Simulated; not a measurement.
# B18: results and run times by method

B18 has 18 atoms, and is taken here as neutral and with spin multiplicity 1. A run at the PBE0-D4/def2-TZVP level (558 basis functions) needed 31 s, on 4 threads of an Arm Neoverse V2, building on an earlier run. Every run below took under a minute.

Neighbour distances: B–B 1.53 to 1.89 Å. Single points, computed with an electronic-structure code. Settings: def2-TZVP (558 functions); no search from other starts; started from an earlier run. Hardware for each run: 4 threads of an Arm Neoverse V2.

| Method | Energy (hartree) | HOMO–LUMO gap (eV) | Dipole (D) | Wall time | Notes |
| --- | --- | --- | --- | --- | --- |
| PBE-D4 | −446.51062 | 1.02 | 1.36 | 20 s | also forces |
| r²SCAN-D4 | −446.89460 | 1.20 | – | 28 s |  |
| PBE0-D4 | −446.55838 | 2.42 | – | 31 s |  |

No ratio to PBE-D4 is drawn for r²SCAN-D4 or PBE0-D4, since the runs differ in settings.

The PBE0-D4 run was launched with `dft run in.yaml --threads 4 --pin off --events-out ev --progress --plain --max-ram 6963MiB`.

Each time is the wall time of a single run on a shared host, where other jobs can slow it. The program was a development build of December 2026, and later builds may differ in speed. The results hold for the settings shown, and need not be converged.
